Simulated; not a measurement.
# Timings for C9H12O2: PBE and PBE0

C9H12O2 (SMILES CCc1ccc(O)c(OC)c1) has 23 atoms, and is taken here as neutral and with spin multiplicity 1. A geometry optimisation at the PBE0-D4/def2-TZVP level (413 basis functions) needed 82 s, on 8 threads of an Intel Xeon 6975P-C (Granite Rapids). Every run below took under five minutes.

Neighbour distances at the start: C–O 1.36 to 1.41 Å, C–C 1.40 to 1.54 Å, O–H 0.97 Å, C–H 1.10 to 1.11 Å. Geometry optimisation, run with an electronic-structure code. Settings: def2-TZVP (413 functions). PBE0-D4 took 82 s on 8 threads of an Intel Xeon 6975P-C (Granite Rapids). Result: energy −500.24515 hartree, dipole 0.83 D.

Neighbour distances at the start: C–O 1.36 to 1.41 Å, C–C 1.38 to 1.53 Å, O–H 0.96 Å, C–H 1.08 to 1.09 Å. Geometry optimisation, run with an electronic-structure code. Settings: def2-SVP (214 functions). PBE-D4 took 14 s on 8 threads of an Arm Neoverse V2. Result: energy −499.65600 hartree, dipole 1.84 D.

The PBE0-D4/def2-TZVP run was launched with `dft run input.yaml --threads 8 --pin off --max-ram 22528MiB --backend cpu --events-out ev --progress --plain --runs-dir out`.

Each time is the wall time of a single run on a shared host, where other jobs can slow it. The program was a development build of December 2026, and later builds may differ in speed. Unless noted, its times include a search for a lower state from other starts. Results belong to these settings; their convergence is not shown here.
